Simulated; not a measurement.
# How long does r²SCAN take for WTe4?

The system is a crystal of composition WTe4. A run at the r²SCAN level (10 atoms, 6×10×2 k mesh) needed 2.9 min, on 1 thread of an Intel Xeon at 2.7 GHz. Every run below took under ten minutes.

Cell: 10 atoms, space group P2_1/m, edges of 6.224, 3.563 and 15.439 Å, angles of 90°, 91.2° and 90°, 34.23 Å³ per atom. Single points with forces and stress, run with an electronic-structure code. Settings: a 6×10×2 k mesh; no spin polarisation. Each one ran with 1 thread of an Intel Xeon at 2.7 GHz.

| Method | Basis | Gap (eV) | Pressure (GPa) | Largest force (eV/Å) | Wall time | Notes |
| --- | --- | --- | --- | --- | --- | --- |
| PBE | PAW, 420 eV | none | 0.0 | 0.007 | 7.5 min | also bands on a path, DOS, Bader charges, populations and fields on a grid |
| r²SCAN | PAW, 500 eV | none | −0.8 | 0.273 | 2.9 min |  |

No cost ratio is given, since the runs differ in settings.

The r²SCAN run was launched with `dft run input.yaml --threads 1 --pin off --max-ram 2560MiB --backend cpu --events-out ev --progress --plain --runs-dir out`.

Times are wall-clock times, each measured once on a host shared with other jobs, which makes it rough. The program was a development build of December 2026, and later builds may differ in speed. The results hold for the settings shown, and need not be converged.
